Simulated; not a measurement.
# What PBE and r²SCAN cost for LuCuAl

The system is a periodic cell of composition LuCuAl. A run at the r²SCAN level (24 atoms, 3×3×3 k mesh) took 6.3 s, on 8 threads of an AMD EPYC 9R45 (Zen 5). Every run below took under a minute.

Cell: 24 atoms, space group Imma, edges of 7.604, 7.604 and 9.098 Å, angles of 114.3°, 114.3° and 90.9°, 17.76 Å³ per atom. Single point with forces, stress and fields on a grid, computed with an electronic-structure code. Settings: plane waves to 420 eV with PAW; a 3×3×3 k mesh; no spin polarisation. PBE took 15 s on 8 threads of an Arm Neoverse V1. Result: no gap, pressure 0.0 GPa, largest force 0.030 eV/Å.

Another cell: 24 atoms, space group Imma, edges of 7.535, 7.535 and 9.036 Å, angles of 114.3°, 114.3° and 90.7°, 17.32 Å³ per atom. Single point with forces and stress, computed with an electronic-structure code. Settings: plane waves to 500 eV with PAW; a 3×3×3 k mesh; no spin polarisation. r²SCAN took 6.3 s on 8 threads of an AMD EPYC 9R45 (Zen 5). Result: no gap, pressure −0.1 GPa, largest force 0.036 eV/Å.

The r²SCAN run was launched with `dft run input.yaml --threads 8 --pin off --max-ram 14336MiB --backend cpu --events-out ev --progress --plain --runs-dir out`.

Each time is the wall time of a single run on a shared host, where other jobs can slow it. The program was a development build of December 2026, and later builds may differ in speed. Results belong to these settings; their convergence is not shown here.
